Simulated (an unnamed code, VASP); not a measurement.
# The cost of calculations on ZrBi

The system is a crystal of composition ZrBi. A run at the HSE06 level (2 atoms, 6×6×6 k mesh) took 30 min in VASP, with 1 MPI rank on an Intel Xeon.

Cell: 2 atoms, space group Pm-3m, edges of 3.658 Å, angles of 90°, 24.47 Å³ per atom. Single points, computed with VASP 6.6.1. Settings: no spin polarisation. Each run used 1 MPI rank on an Intel Xeon.
- PBE+U (plane waves to 500 eV with PAW (Bi_d, Zr_sv); 10×10×10 mesh; U = 6 eV on Zr): 26 s; no gap, pressure 6.4 GPa
- r²SCAN (plane waves to 550 eV with PAW (Bi_d, Zr_sv); 10×10×10 mesh; also fields on a grid): 88 s; no gap, pressure −1.0 GPa
- HSE06 (plane waves to 400 eV with PAW (Bi_d, Zr_sv); 6×6×6 mesh): 30 min; no gap, pressure −2.4 GPa

No ratio to PBE+U is drawn for r²SCAN or HSE06, since the runs differ in settings. The times of r²SCAN and HSE06 include a first step with PBE, which took 22 s and 5.2 s.

The cell is the same as above. Single points with forces and stress, run with the unnamed code. Settings: no spin polarisation. Each run used 2 threads of an Arm Neoverse V1.
- PBE (plane waves to 420 eV with PAW; 10×10×10 mesh): no gap, pressure 0.0 GPa
- r²SCAN (plane waves to 500 eV with PAW; 10×10×10 mesh; also populations and fields on a grid): no gap, pressure −1.0 GPa
- HSE06 (plane waves to 420 eV with PAW; 6×6×6 mesh; also populations and fields on a grid): no gap, pressure −2.3 GPa

No ratio to PBE is drawn for r²SCAN or HSE06, since the runs differ in settings.

Each step of the HSE06 (VASP) run was launched with `mpirun -np 1 vasp_std > vasp.out`.

Times are wall-clock times, each measured once on a host shared with other jobs, which makes it rough. The results hold for the settings shown, and need not be converged.
